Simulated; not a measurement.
# What PBEsol and HSE06 cost for MgGa48N48

The system is a supercell of composition MgGa48N48. A run at the HSE06 level (97 atoms, 1×1×1 shifted k mesh) took 53 s, on one NVIDIA GB300 GPU and 8 threads of an Arm Neoverse V2. Every run below took under a minute.

Cell: 97 atoms, edges of 9.548, 11.025 and 10.371 Å, angles of 90°, 11.26 Å³ per atom. Single point with forces, populations and analysis of states, run with an electronic-structure code. Settings: plane waves to 420 eV with PAW; a 1×1×1 shifted k mesh; no spin polarisation; symmetry off. HSE06 took 53 s on one NVIDIA GB300 GPU and 8 threads of an Arm Neoverse V2. Result: gap 1.26 eV, largest force 0.118 eV/Å.

At one k point in this cell, the results of HSE06 may be off.

Starting cell: 97 atoms, edges of 9.548, 11.025 and 10.371 Å, angles of 90°, 11.26 Å³ per atom. Its atoms' positions may differ from those above. Relaxation of the atoms, run with an electronic-structure code. Further output: populations. Settings: plane waves to 420 eV with PAW; a 1×1×1 shifted k mesh; no spin polarisation; symmetry off. PBEsol took 8.6 s on one NVIDIA GB300 GPU and 8 threads of an Arm Neoverse V2. Result: gap 1.01 eV.

The HSE06 run was launched with `dft run in.yaml --threads 8 --pin off --max-ram 118750MiB --runs-dir r --events-out ev --progress --plain --backend cuda --devices 0,`.

Times are wall-clock times, each measured once on a host shared with other jobs, which makes it rough. Other jobs may have used the GPU too. The times of the program are those of a development build of December 2026. Gaps lie between the cell's highest filled and lowest empty level on the k mesh. The results hold for the settings shown, and need not be converged.
